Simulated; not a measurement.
# AgInSe2: results and run times by method

The system is a crystal of composition AgInSe2. A run at the HSE06 level (8 atoms, 4×4×4 k mesh) finished in 3.8 min, on 8 threads of an Arm Neoverse V1. Every run below took under five minutes.

Cell: 8 atoms, space group I-42d, edges of 7.366 Å, angles of 130.7°, 130.7° and 72.3°, 28.08 Å³ per atom. Single points with forces and stress, computed with an electronic-structure code. Settings: no spin polarisation.
- PBE (plane waves to 420 eV with PAW; 6×6×6 mesh; also bands on a path): 24 s on 8 threads of an Intel Xeon at 2.5 GHz (Skylake/Cascade Lake); gap 0.01 eV, pressure 1.6 GPa, largest force 0.192 eV/Å
- r²SCAN (plane waves to 500 eV with PAW; 6×6×6 mesh; also bands on a path and fields on a grid): 31 s on 8 threads of an Intel Xeon at 2.5 GHz (Skylake/Cascade Lake); gap 0.39 eV, pressure 0.0 GPa, largest force 0.002 eV/Å
- HSE06 (plane waves to 420 eV with PAW; 4×4×4 mesh; also bands on a path): 3.8 min on 8 threads of an Arm Neoverse V1; gap 0.92 eV, pressure 0.2 GPa, largest force 0.124 eV/Å
- PBE0 (plane waves to 420 eV with PAW; 4×4×4 mesh): 3.7 min on 8 threads of an Intel Xeon at 2.5 GHz (Skylake/Cascade Lake); gap 1.51 eV, pressure 0.1 GPa, largest force 0.143 eV/Å

No ratio to PBE is drawn for r²SCAN, HSE06 or PBE0, since the runs differ in hardware or settings.

Starting cell: 8 atoms, space group I-42d, edges of 7.456 Å, angles of 130.9°, 130.9° and 72°, 28.96 Å³ per atom. Relaxations of cell and atoms, computed with an electronic-structure code. Settings: a 6×6×6 k mesh; no spin polarisation. Each one ran with 8 threads of an Arm Neoverse V1.
- PBEsol (plane waves to 420 eV with PAW): 29 s; relaxed volume 27.29 Å³/atom, gap 0.12 eV
- r²SCAN (plane waves to 500 eV with PAW): 60 s; relaxed volume 28.08 Å³/atom, gap 0.39 eV

No cost ratio is given, since the runs differ in settings.

The HSE06 run was launched with `dft run input.yaml --threads 8 --pin off --max-ram 20275MiB --backend cpu --events-out ev --progress --plain --runs-dir out`.

Times are wall-clock times, each measured once on a shared host, where other jobs can slow it. The times of the program are those of a development build of December 2026. Gaps are read on the k mesh, which can miss the band edges. Results belong to these settings; their convergence is not shown here.
